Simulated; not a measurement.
# Rb3Sc2N3: results and run times by method

The system is a crystal of composition Rb3Sc2N3. A run at the r²SCAN level (8 atoms, 6×6×4 k mesh) needed 1.9 min, on 1 thread of an Arm Neoverse N1. Every run below took under ten minutes.

Cell: 8 atoms, space group P-3m1, edges of 6.563, 6.563 and 8.444 Å, angles of 90°, 90° and 120°, 39.38 Å³ per atom. Single points with forces and stress, computed with an electronic-structure code. Settings: a 6×6×4 k mesh; no spin polarisation. Each run used 1 thread of an Arm Neoverse N1.

| Method | Basis | Gap (eV) | Pressure (GPa) | Largest force (eV/Å) | Wall time | Notes |
| --- | --- | --- | --- | --- | --- | --- |
| PBE | PAW, 420 eV | none | 0.0 | 0.005 | 5.2 min | also bands on a path, DOS, Bader charges, populations and fields on a grid |
| r²SCAN | PAW, 500 eV | none | −0.4 | 0.235 | 1.9 min |  |

No cost ratio is given, since the runs differ in settings.

The r²SCAN run was launched with `dft run input.yaml --threads 1 --pin off --max-ram 2560MiB --backend cpu --events-out ev --progress --plain --runs-dir out`.

Times are wall-clock times, each measured once on a host shared with other jobs, which makes it rough. The times of the program are those of a development build of December 2026. Results belong to these settings; their convergence is not shown here.
